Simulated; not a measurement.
# Timings for C14H10CrO4P2: PBE, RPA@PBE and more

C14H10CrO4P2 has 31 atoms, and is taken here as neutral and with spin multiplicity 1. A run at the RPA@PBE/def2-SVP level (369 basis functions) needed 5.5 s, on one NVIDIA H100 GPU and 2 threads of an AMD EPYC 7R13 (Zen 3), building on an earlier run. Every run below took under ten seconds.

Neighbour distances include: Cr–P 2.28 to 2.30 Å, Cr–C 1.85 to 1.88 Å, C–P 1.74 Å, C–O 1.16 to 1.17 Å. Single points, run with an electronic-structure code. Settings: no search from other starts. Each one ran with one NVIDIA H100 GPU and 2 threads of an AMD EPYC 7R13 (Zen 3).

| Method | Basis | Energy (hartree) | Correlation energy (hartree) | HOMO–LUMO gap (eV) | Wall time | Notes |
| --- | --- | --- | --- | --- | --- | --- |
| PBE-D4 | def2-SVP (369 functions) | −2565.30242 | – | 2.67 | 3.6 s | started from an earlier run |
| r²SCAN-D4 | def2-TZVP (737 functions) | −2567.56096 | – | 2.93 | 4.8 s | density fitting; started from an earlier run |
| HF | STO-3G (136 functions) | −2530.66680 | – | 4.83 | 2.2 s |  |
| PBE0-D4 | def2-SVP (369 functions) | −2565.31677 | – | 4.33 | 3.7 s | started from an earlier run |
| MP2 | def2-SVP (369 functions) | −2562.48161 | −3.42083 | – | 4.1 s | 33 frozen orbitals; started from an earlier run |
| RPA@PBE | def2-SVP (369 functions) | −2563.78534 | −4.97267 | – | 5.5 s | 33 frozen orbitals; started from an earlier run |

No ratio to PBE-D4/def2-SVP is drawn for the higher levels, because of different settings or a start from an earlier run.

The RPA@PBE/def2-SVP run was launched with `dft run in.yaml --threads 2 --pin off --events-out ev --progress --plain --max-ram 22528MiB --backend cuda --devices 0, --max-vram 18GiB`.

Times are wall-clock times, each measured once on a shared host, where other jobs can slow it. Other jobs may have used the GPU too. The times of the program are those of a development build of December 2026. The results hold for the settings shown, and need not be converged.
